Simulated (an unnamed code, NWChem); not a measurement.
# What ωB97X cost for CH5BClF2N

CH5BClF2N has 11 atoms, and is taken here as neutral and with spin multiplicity 1. A run at the ωB97X-D3/pcseg-1 level needed 67 s in NWChem, on 1 thread of an Intel Xeon Platinum 8559C (Emerald Rapids).

Neighbour distances include: B–Cl 1.74 Å, B–F 1.31 Å, C–N 1.45 Å, N–H 1.01 Å. No bond of normal length joins BClF2 and CH5N, which come within 2.58 Å. Single point, run with NWChem 7.3.0. Settings: pcseg-1. ωB97X-D3 took 67 s on 1 thread of an Intel Xeon Platinum 8559C (Emerald Rapids). Result: energy −780.57587 hartree.

Neighbour distances at the start include: B–Cl 1.76 Å, B–F 1.33 Å, C–N 1.46 Å, N–H 1.03 to 1.04 Å. No bond of normal length joins BClF2 and CH5N, which come within 2.13 Å. Geometry optimisation, run with the unnamed code. Settings: def2-SVP (113 functions), PBE-D4. Result: energy −779.87224 hartree, dipole 6.34 D.

The ωB97X-D3/pcseg-1 run was launched with `nwchem work.nw > work.out`.

Times are wall-clock times, each measured once on a shared host, where other jobs can slow it. The unnamed code was a development build of December 2026. The results hold for the settings shown, and need not be converged.
